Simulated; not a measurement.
The cost of calculations on TaIrO3

The system is a crystal of composition TaIrO3. A relaxation of cell and atoms at the r²SCAN level (5 atoms, 6×6×6 k mesh) finished in 73 s, on 1 thread of an Arm Neoverse V1. Every run below took under five minutes.

Starting cell: 5 atoms, space group Pm-3m, edges of 4.050 Å, angles of 90°, 13.29 Å³ per atom. Relaxation of cell and atoms, computed with an electronic-structure code. Further output: populations. Settings: plane waves to 500 eV with PAW; a 6×6×6 k mesh; spin-polarised. r²SCAN took 73 s on 1 thread of an Arm Neoverse V1. Result: relaxed volume 12.44 Å³/atom, no gap, net moment 2.25 μB.

Starting cell: 5 atoms, space group Pm-3m, edges of 4.035 Å, angles of 90°, 13.14 Å³ per atom. Relaxation of cell and atoms, computed with an electronic-structure code. Further output: populations. Settings: plane waves to 420 eV with PAW; a 6×6×6 k mesh; spin-polarised. PBEsol took 34 s on 1 thread of an Arm Neoverse V1. Result: relaxed volume 12.27 Å³/atom, no gap, net moment 2.20 μB.

The r²SCAN run was launched with:
    dft run input.yaml --threads 1 --pin off --max-ram 2560MiB --backend cpu --events-out ev --progress --plain --runs-dir out

Times are wall-clock times, each measured once on a host shared with other jobs, which makes it rough. The times of the program are those of a development build of December 2026. With spin, its times can include a search for a lower state. Some runs may not have reached the lowest state. The results hold for the settings shown, and need not be converged.
